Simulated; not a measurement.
# What PBE and HSE06 cost for Ca32O31

The system is a supercell of composition Ca32O31 with a charge of +2 per cell. A run at the HSE06 level (63 atoms, 1×1×1 shifted k mesh) finished in 11 min, on 7 threads of an Arm Neoverse V2.

Cell: 63 atoms, edges of 9.535 Å, angles of 90°, 13.76 Å³ per atom. Single points with forces, populations and analysis of states, computed with an electronic-structure code. Settings: a 1×1×1 shifted k mesh; no spin polarisation; symmetry off.
- LDA (plane waves to 420 eV with PAW): 3.6 s on one NVIDIA H100 GPU and 2 threads of an AMD EPYC 7R13 (Zen 3); gap 2.30 eV, largest force 0.123 eV/Å
- PBE (plane waves to 420 eV with PAW): 4.1 s on one NVIDIA H100 GPU and 2 threads of an AMD EPYC 7R13 (Zen 3); gap 2.37 eV, largest force 0.109 eV/Å
- r²SCAN (plane waves to 500 eV with PAW): 7.3 s on one NVIDIA H100 GPU and 2 threads of an AMD EPYC 7R13 (Zen 3); gap 2.60 eV, largest force 0.047 eV/Å
- HSE06 (plane waves to 420 eV with PAW): 11 min on 7 threads of an Arm Neoverse V2; gap 3.63 eV, largest force 0.057 eV/Å
- PBE0 (plane waves to 420 eV with PAW): 32 s on one NVIDIA H100 GPU and 2 threads of an AMD EPYC 7R13 (Zen 3); gap 4.36 eV, largest force 0.057 eV/Å

No ratio to PBE is drawn for r²SCAN, HSE06 or PBE0, because of different hardware or settings or a GPU on a shared host. From PBE to HSE06 the gap goes from 2.37 to 3.63 eV.

The HSE06 run was launched with `dft run in.yaml --threads 7 --pin off --max-ram 13300MiB --runs-dir r --events-out ev --progress --plain`.

Times are wall-clock times, each measured once on a host shared with other jobs, which makes it rough. Other jobs may have used the GPU too. The times of the program are those of a development build of December 2026. Gaps lie between the cell's highest filled and lowest empty level on the k mesh. Results belong to these settings; their convergence is not shown here.
